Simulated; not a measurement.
# Ge6: results and run times by method

Ge6 has 6 atoms, and is taken here as neutral and with spin multiplicity 1. A run at the MP2/def2-TZVP level (288 basis functions) took 24 s, on 4 threads of an Arm Neoverse V2, building on an earlier run.

Neighbour distances: Ge–Ge 2.52 to 2.96 Å. Single points, run with an electronic-structure code. Settings: def2-TZVP (288 functions); no search from other starts; started from an earlier run. Each one ran with 4 threads of an Arm Neoverse V2.

| Method | Energy (hartree) | Correlation energy (hartree) | HOMO–LUMO gap (eV) | Dipole (D) | Wall time | Notes |
| --- | --- | --- | --- | --- | --- | --- |
| PBE-D4 | −12460.32818 | – | 1.92 | 0.20 | 7.0 s | also forces |
| B97M-V | −12459.80023 | – | 2.21 | – | 25 s |  |
| r²SCAN-D4 | −12462.11291 | – | 2.12 | – | 14 s |  |
| BHLYP-D4 | −12462.03434 | – | 4.71 | – | 16 s |  |
| PBE0-D4 | −12460.61249 | – | 3.32 | – | 23 s |  |
| MP2 | −12453.75177 | −1.50110 | – | – | 24 s | 54 frozen orbitals |

No ratio to PBE-D4 is drawn for the higher levels, since the runs differ in settings.

The MP2 run was launched with `dft run in.yaml --threads 4 --pin off --events-out ev --progress --plain --max-ram 4787MiB`.

Each time is the wall time of a single run on a host shared with other jobs, which makes it rough. The program was a development build of December 2026, and later builds may differ in speed. Results belong to these settings; their convergence is not shown here.
